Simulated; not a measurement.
# The cost of calculations on C2H3AlBNa

C2H3AlBNa (SMILES [Na][AlH][C]1=CB1) has 8 atoms, and is taken here as neutral and with spin multiplicity 1. A run at the r²SCAN-D4/def2-SVP level (90 basis functions) needed 3.9 s, on 1 thread of an Arm Neoverse V1. Every run below took under ten seconds.

Neighbour distances include: Na–Al 2.73 Å, Al–C 1.99 Å, C–C 1.38 Å, B–C 1.46 to 1.53 Å. Single points, computed with an electronic-structure code. Each one ran with 1 thread of an Arm Neoverse V1.
- r²SCAN-D4 (def2-SVP, 90 functions; no search from other starts): 3.9 s; energy −507.16489 hartree
- HF (STO-3G, 36 functions): 0.20 s; energy −499.64379 hartree

No cost ratio is given, since the runs differ in settings.

The r²SCAN-D4/def2-SVP run was launched with `dft run input.yaml --threads 1 --pin off --max-ram 2610MiB --events-out events.jsonl --progress --plain --runs-dir runs`.

Each time is the wall time of a single run on a host shared with other jobs, which makes it rough. The program was a development build of December 2026, and later builds may differ in speed. Unless noted, its times include a search for a lower state from other starts. Results belong to these settings; their convergence is not shown here.
